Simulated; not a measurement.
# GeSi2H4 at 6 levels of theory: results, times and hardware

GeSi2H4 has 7 atoms, and is taken here as neutral and with spin multiplicity 1. A run at the CCSD(T)/def2-TZVPP level (188 basis functions) took 58 s, on 2 threads of an Arm Neoverse V2. Every run below took under a minute.

Neighbour distances: Ge–Si 2.29 to 2.73 Å, Si–Si 2.42 Å, Ge–H 1.80 Å, Si–H 1.48 to 1.66 Å. Single points, computed with an electronic-structure code. Settings: def2-TZVPP (188 functions). Each run used 2 threads of an Arm Neoverse V2.
- PBE-D4: 2.5 s; energy −2657.74890 hartree
- r²SCAN-D4: 6.0 s; energy −2658.28828 hartree
- B3LYP-D4: 3.7 s; energy −2658.45327 hartree
- PBE0-D4: 4.1 s; energy −2657.85166 hartree, HOMO–LUMO gap 3.86 eV
- ωB97M-V: 14 s; energy −2658.18379 hartree
- CCSD(T) (19 frozen orbitals): 58 s; energy −2656.04957 hartree, correlation energy −0.54984 hartree

On like hardware and at like settings, r²SCAN-D4 took about 2.4 times as long as PBE-D4, ωB97M-V about 5.3 times and CCSD(T) about 23 times.

The CCSD(T) run was launched with `dft run in.yaml --threads 2 --pin off --events-out ev --progress --plain --max-ram 4352MiB`.

Times are wall-clock times, each measured once on a shared host, where other jobs can slow it. The program was a development build of December 2026, and later builds may differ in speed. Unless noted, its times include a search for a lower state from other starts. Results belong to these settings; their convergence is not shown here.
